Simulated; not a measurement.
# What r²SCAN and CCSD(T) cost for CH8BrNOSi2

CH8BrNOSi2 (SMILES CO[SiH](Br)N[SiH3]) has 14 atoms, and is taken here as neutral and with spin multiplicity 1. A run at the CCSD(T)/def2-SVP level (150 basis functions) finished in 2.0 min, on 2 threads of an Intel Xeon at 2.5 GHz (Skylake/Cascade Lake).

Neighbour distances include: Si–Br 2.24 Å, Si–O 1.65 Å, Si–N 1.72 to 1.75 Å, C–O 1.40 Å. Single points, run with an electronic-structure code. Hardware for each run: 2 threads of an Intel Xeon at 2.5 GHz (Skylake/Cascade Lake).

| Method | Basis | Energy (hartree) | Correlation energy (hartree) | Wall time | Notes |
| --- | --- | --- | --- | --- | --- |
| MP2 | def2-TZVPP (337 functions) | −3323.51137 | −1.14132 | 57 s | 22 frozen orbitals |
| CCSD(T) | def2-SVP (150 functions) | −3322.63419 | −1.00088 | 2.0 min | 22 frozen orbitals |

No cost ratio is given, since the runs differ in settings.

Another geometry was used too. Neighbour distances include: Si–Br 2.21 Å, Si–O 1.61 Å, Si–N 1.72 to 1.74 Å, C–O 1.40 Å. Single point, computed with an electronic-structure code. Settings: def2-SVP (150 functions); no search from other starts. r²SCAN-D4 took 7.5 s on 2 threads of an Intel Xeon at 2.5 GHz (Skylake/Cascade Lake). Result: energy −3325.38206 hartree, HOMO–LUMO gap 6.65 eV.

The CCSD(T)/def2-SVP run was launched with `dft run input.yaml --threads 2 --pin off --max-ram 5220MiB --events-out events.jsonl --progress --plain --runs-dir runs`.

Each time is the wall time of a single run on a shared host, where other jobs can slow it. The program was a development build of December 2026, and later builds may differ in speed. Unless noted, its times include a search for a lower state from other starts. The results hold for the settings shown, and need not be converged.
